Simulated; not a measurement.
C2H7ClMg at 2 levels of theory: results, times and hardware

C2H7ClMg has 11 atoms, and is taken here as neutral and with spin multiplicity 1. A geometry optimisation at the PBE0/def2-SVP level (99 basis functions) needed 28 s, on 2 threads of an Intel Xeon 6975P-C (Granite Rapids). Every run below took under five minutes.

Neighbour distances at the start: Mg–C 2.09 to 2.16 Å, Cl–H 1.31 Å, C–H 1.10 to 1.11 Å. No bond of normal length joins C2H6Mg and HCl, which come within 2.16 Å. Geometry optimisation, run with an electronic-structure code. Settings: def2-SVP (99 functions). PBE0 took 28 s on 2 threads of an Intel Xeon 6975P-C (Granite Rapids). Result: energy −740.13886 hartree, dipole 2.31 D.

Neighbour distances at the start: Mg–C 2.09 to 2.16 Å, Cl–H 1.32 Å, C–H 1.10 to 1.11 Å. No bond of normal length joins C2H6Mg and HCl, which come within 2.00 Å. Geometry optimisation, run with an electronic-structure code. Settings: 6-31G* (82 functions). r²SCAN-D4 took 62 s on 2 threads of an Arm Neoverse V2. Result: energy −740.62722 hartree, dipole 3.16 D.

The PBE0/def2-SVP run was launched with:
    dft run input.yaml --threads 2 --pin off --max-ram 3072MiB --backend cpu --events-out ev --progress --plain --runs-dir out

Each time is the wall time of a single run on a shared host, where other jobs can slow it. The times of the program are those of a development build of December 2026. Unless noted, its times include a search for a lower state from other starts. The results hold for the settings shown, and need not be converged.
